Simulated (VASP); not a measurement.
# K8BrCl7 at 2 levels of theory: results, times and hardware

The system is a periodic cell of composition K8BrCl7. A run at the r²SCAN level (16 atoms, 2×2×2 shifted k mesh) took 5.8 min in VASP, with 1 MPI rank on an AMD EPYC 9R45 (Zen 5). Every run below took under ten minutes.

Cell: 16 atoms, space group P1, edges of 12.561, 6.280 and 6.280 Å, angles of 90°, 30.97 Å³ per atom. Single points with forces and stress, computed with VASP 6.6.1. Settings: plane waves to 520 eV with PAW (Br, Cl, K_sv); a 2×2×2 shifted k mesh; no spin polarisation.

| Method | Gap (eV) | Pressure (GPa) | Largest force (eV/Å) | Wall time | Hardware |
| --- | --- | --- | --- | --- | --- |
| PBEsol | 6.11 | 0.0 | 0.173 | 2.8 min | 1 MPI rank, AMD EPYC (Zen 5) |
| r²SCAN | 6.88 | 0.5 | 0.199 | 5.8 min | 1 MPI rank, AMD EPYC 9R45 (Zen 5) |

No ratio is drawn from the two times, since the runs differ in hardware and settings. From PBEsol to r²SCAN the gap goes from 6.11 to 6.88 eV. The time of r²SCAN includes a first step with PBE, which took 82 s.

Each step of the r²SCAN run was launched with `mpirun -np 1 vasp_std > vasp.out`.

Times are wall-clock times, each measured once on a host shared with other jobs, which makes it rough. Gaps are read on the k mesh, which can miss the band edges. The results hold for the settings shown, and need not be converged.
